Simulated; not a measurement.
# Timings for Al2N: PBE, PBE0 and more

Al2N has 3 atoms, and is taken here with a charge of −1 and with spin multiplicity 3, which need not be its ground state. A run at the PBE0-D4/def2-TZVPD level (123 basis functions) finished in 13 s, on 4 threads of an Arm Neoverse V2.

Neighbour distances: Al–N 1.71 Å. Single points, computed with an electronic-structure code. Settings: def2-TZVPD (123 functions); unrestricted; no search from other starts. Each one ran with 4 threads of an Arm Neoverse V2.
- PBE-D4 (started from an earlier run): 2.9 s; energy −539.30014 hartree
- r²SCAN-D4 (started from an earlier run): 15 s; energy −539.53817 hartree
- PBE0-D4: 13 s; energy −539.32692 hartree

No ratio to PBE-D4 is drawn for r²SCAN-D4 or PBE0-D4, because of different settings or a start from an earlier run. The highest filled level lies above zero in at least one run, where the extra charge is then held only by the finite basis.

The PBE0-D4 run was launched with `dft run in.yaml --threads 4 --pin off --events-out ev --progress --plain --max-ram 3916MiB`.

Times are wall-clock times, each measured once on a host shared with other jobs, which makes it rough. The times of the program are those of a development build of December 2026. The results hold for the settings shown, and need not be converged.
